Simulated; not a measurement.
# The cost of calculations on CH7N3Si2

CH7N3Si2 (SMILES N#C[SiH2]N[SiH2]N) has 13 atoms, and is taken here as neutral and with spin multiplicity 1. A run at the CCSD(T)/def2-SVP level (127 basis functions) took 8.4 s, on 2 threads of an Intel Xeon 6975P-C (Granite Rapids). Every run below took under ten seconds.

Neighbour distances include: Si–N 1.72 to 1.75 Å, Si–C 1.88 Å, C–N 1.17 Å, Si–H 1.48 to 1.50 Å. Single points, run with an electronic-structure code. Each run used 2 threads of an Intel Xeon 6975P-C (Granite Rapids).

| Method | Basis | Energy (hartree) | Correlation energy (hartree) | Wall time | Notes |
| --- | --- | --- | --- | --- | --- |
| MP2 | def2-TZVPP (306 functions) | −784.36920 | −1.00422 | 6.9 s | 14 frozen orbitals |
| CCSD(T) | def2-SVP (127 functions) | −783.79541 | −0.89026 | 8.4 s | 14 frozen orbitals |

No ratio is drawn from the two times, since the runs differ in settings.

Another geometry was used too. Neighbour distances include: Si–N 1.72 to 1.74 Å, Si–C 1.87 Å, C–N 1.15 Å, Si–H 1.46 to 1.47 Å. Single point, run with an electronic-structure code. Settings: def2-SVP (127 functions); no search from other starts. r²SCAN-D4 took 2.0 s on 2 threads of an Intel Xeon 6975P-C (Granite Rapids). Result: energy −785.10921 hartree, HOMO–LUMO gap 5.37 eV.

The CCSD(T)/def2-SVP run was launched with `dft run input.yaml --threads 2 --pin off --max-ram 5220MiB --events-out events.jsonl --progress --plain --runs-dir runs`.

Times are wall-clock times, each measured once on a shared host, where other jobs can slow it. The program was a development build of December 2026, and later builds may differ in speed. Unless noted, its times include a search for a lower state from other starts. Results belong to these settings; their convergence is not shown here.
